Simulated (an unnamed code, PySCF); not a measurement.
# What PBE0 cost for C3H8OSi

C3H8OSi (SMILES O=CCC[SiH3]) has 13 atoms, and is taken here as neutral and with spin multiplicity 1. An NMR calculation at the PBE0/pcSseg-1 level (132 basis functions) finished in 6.8 s in PySCF, on 1 thread of an Intel Xeon 6975P-C (Granite Rapids).

Neighbour distances include: Si–C 1.90 Å, C–O 1.20 Å, C–C 1.50 to 1.53 Å, Si–H 1.49 to 1.50 Å. NMR calculation, run with PySCF 2.14.0 (with in-house routines). Settings: pcSseg-1 (132 functions); density fitting. PBE0 took 6.8 s on 1 thread of an Intel Xeon 6975P-C (Granite Rapids). Result: mean C shielding 100.9 ppm, mean H shielding 27.70 ppm, HOMO–LUMO gap 6.65 eV.

Neighbour distances at the start include: Si–C 1.93 Å, C–O 1.16 Å, C–C 1.50 to 1.51 Å, Si–H 1.43 to 1.48 Å. Geometry optimisation, computed with the unnamed code. Settings: STO-3G (37 functions); no search from other starts; B3LYP on 1 thread of an Arm Neoverse V1. Result: energy −478.01870 hartree, dipole 1.55 D.

The B3LYP/STO-3G run was launched with `dft run input.yaml --threads 1 --pin off --max-ram 2048MiB --backend cpu --events-out ev --progress --plain --runs-dir out`.

Each time is the wall time of a single run on a host shared with other jobs, which makes it rough. The results hold for the settings shown, and need not be converged.
